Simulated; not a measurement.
How long does ωB97M-V take for Al2H4S?

Al2H4S (SMILES [AlH2][S][AlH2]) has 7 atoms, and is taken here as neutral and with spin multiplicity 3, which need not be its ground state. A run at the ωB97M-V/cc-pVDZ level (74 basis functions) took 55 s, on 2 threads of an Arm Neoverse V2.

Neighbour distances: Al–S 2.18 Å, Al–H 1.58 Å. Single points with forces, computed with an electronic-structure code. Settings: unrestricted. Each one ran with 2 threads of an Arm Neoverse V2.

Method    Basis                    Energy (hartree)  Dipole (D)  Wall time
r²SCAN50  cc-pVTZ (158 functions)  −885.25720        1.46        33 s
ωB97M-V   cc-pVDZ (74 functions)   −885.23988        1.61        55 s

No cost ratio is given, since the runs differ in settings.

The ωB97M-V/cc-pVDZ run was launched with:
    dft run in.yaml --threads 2 --pin off --events-out ev --progress --plain --max-ram 4352MiB

Each time is the wall time of a single run on a host shared with other jobs, which makes it rough. The times of the program are those of a development build of December 2026. Unless noted, its times include a search for a lower state from other starts. The results hold for the settings shown, and need not be converged.
